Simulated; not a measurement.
# C3H3BrF2 at 2 levels of theory: results, times and hardware

C3H3BrF2 (SMILES FC=C(F)CBr) has 9 atoms, and is taken here as neutral and with spin multiplicity 1. A run at the r²SCAN-D4/def2-SVP level (117 basis functions) needed 2.0 s, on 2 threads of an Intel Xeon.

Neighbour distances: C–Br 1.98 Å, C–F 1.34 to 1.35 Å, C–C 1.33 to 1.48 Å, C–H 1.08 to 1.09 Å. Single points, run with an electronic-structure code. Hardware for each run: 2 threads of an Intel Xeon.

| Method | Basis | Energy (hartree) | Wall time | Notes |
| --- | --- | --- | --- | --- |
| r²SCAN-D4 | def2-SVP (117 functions) | −2889.21129 | 2.0 s | no search from other starts |
| HF | STO-3G (46 functions) | −2854.65678 | 0.42 s |  |

No ratio is drawn from the two times, since the runs differ in settings.

The r²SCAN-D4/def2-SVP run was launched with `dft run input.yaml --threads 2 --pin off --max-ram 4350MiB --events-out events.jsonl --progress --plain --runs-dir runs`.

Each time is the wall time of a single run on a host shared with other jobs, which makes it rough. The program was a development build of December 2026, and later builds may differ in speed. Unless noted, its times include a search for a lower state from other starts. The results hold for the settings shown, and need not be converged.
